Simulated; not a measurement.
# Timings for TiBrCl3: PBE, B2PLYP and more

TiBrCl3 has 5 atoms, and is taken here with a charge of +1 and with spin multiplicity 2. A run at the B2PLYP/def2-TZVP level (204 basis functions) finished in 37 s, on 4 threads of an Arm Neoverse V2, building on an earlier run.

Neighbour distances: Ti–Br 2.33 Å, Ti–Cl 2.17 Å. Single points, computed with an electronic-structure code. Settings: def2-TZVP (204 functions); unrestricted; no search from other starts. Each run used 4 threads of an Arm Neoverse V2.

| Method | Energy (hartree) | Wall time | Notes |
| --- | --- | --- | --- |
| PBE-D4 | −4803.01090 | 12 s | started from an earlier run |
| PBE0-D4 | −4803.18574 | 54 s |  |
| B2PLYP | −4803.19217 | 37 s | 29 frozen orbitals; started from an earlier run |

No ratio to PBE-D4 is drawn for PBE0-D4 or B2PLYP, because of different settings or a start from an earlier run.

The B2PLYP run was launched with `dft run in.yaml --threads 4 --pin off --events-out ev --progress --plain --max-ram 4787MiB`.

Times are wall-clock times, each measured once on a shared host, where other jobs can slow it. The program was a development build of December 2026, and later builds may differ in speed. Results belong to these settings; their convergence is not shown here.
